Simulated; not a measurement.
# Timings for CHAlSeZn: PBE0, CCSD(T) and more

CHAlSeZn has 5 atoms, and is taken here as neutral and with spin multiplicity 1. A run at the CCSD(T)/def2-SVP level (100 basis functions) took 45 s, on 1 thread of an Arm Neoverse N1.

Neighbour distances include: Zn–Se 2.83 Å, Al–Se 2.75 Å, C–Se 1.83 Å, Al–C 2.03 Å. Single points, computed with an electronic-structure code. Each run used 1 thread of an Arm Neoverse N1.
- PBE0 (def2-TZVPD, 197 functions; also forces): 31 s; energy −4461.35514 hartree, HOMO–LUMO gap 2.79 eV, dipole 1.22 D
- MP2 (def2-TZVPP, 199 functions; 20 frozen orbitals): 32 s; energy −4459.28731 hartree, correlation energy −1.32118 hartree
- CCSD(T) (def2-SVP, 100 functions; 20 frozen orbitals): 45 s; energy −4458.10092 hartree, correlation energy −0.80711 hartree

No ratio to PBE0/def2-TZVPD is drawn for MP2/def2-TZVPP or CCSD(T)/def2-SVP, since the runs differ in settings.

The CCSD(T)/def2-SVP run was launched with `dft run input.yaml --threads 1 --pin off --max-ram 2610MiB --events-out events.jsonl --progress --plain --runs-dir runs`.

Each time is the wall time of a single run on a host shared with other jobs, which makes it rough. The program was a development build of December 2026, and later builds may differ in speed. Unless noted, its times include a search for a lower state from other starts. Results belong to these settings; their convergence is not shown here.
